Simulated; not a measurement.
# How long does r²SCANh take for TaB16N18?

The system is a supercell of composition TaB16N18 with a charge of −1 per cell. A run at the r²SCANh level (35 atoms, 1×1×1 k mesh) took 7.3 s, on 8 threads of an Intel Xeon 6975P-C (Granite Rapids). Every run below took under a minute.

Starting cell: 35 atoms, edges of 7.465, 7.465 and 6.495 Å, angles of 90°, 90° and 120°, 8.96 Å³ per atom. Relaxation of the atoms, computed with an electronic-structure code. Settings: plane waves to 420 eV with PAW (an earlier set); a 1×1×1 k mesh; no spin polarisation. PBE took 17 s on 8 threads of an Intel Xeon 6975P-C (Granite Rapids). Result: gap 2.49 eV.

Cell: 35 atoms, edges of 7.465, 7.465 and 6.495 Å, angles of 90°, 90° and 120°, 8.96 Å³ per atom. Its atoms' positions may differ from those above. Single point with forces, run with an electronic-structure code. Settings: plane waves to 500 eV with PAW (an earlier set); a 1×1×1 k mesh; no spin polarisation. r²SCANh took 7.3 s on 8 threads of an Intel Xeon 6975P-C (Granite Rapids). Result: gap 3.55 eV, largest force 1.011 eV/Å.

The forces show that the atoms are well away from equilibrium.

The r²SCANh run was launched with `dft run input.yaml --threads 8 --pin off --max-ram 18841MiB --backend cpu --events-out ev --progress --plain --runs-dir out`.

Times are wall-clock times, each measured once on a host shared with other jobs, which makes it rough. The program was a development build of December 2026, and later builds may differ in speed. Gaps lie between the cell's highest filled and lowest empty level on the k mesh. The 1×1×1 mesh is coarse, and a denser one would cost more. The results hold for the settings shown, and need not be converged.
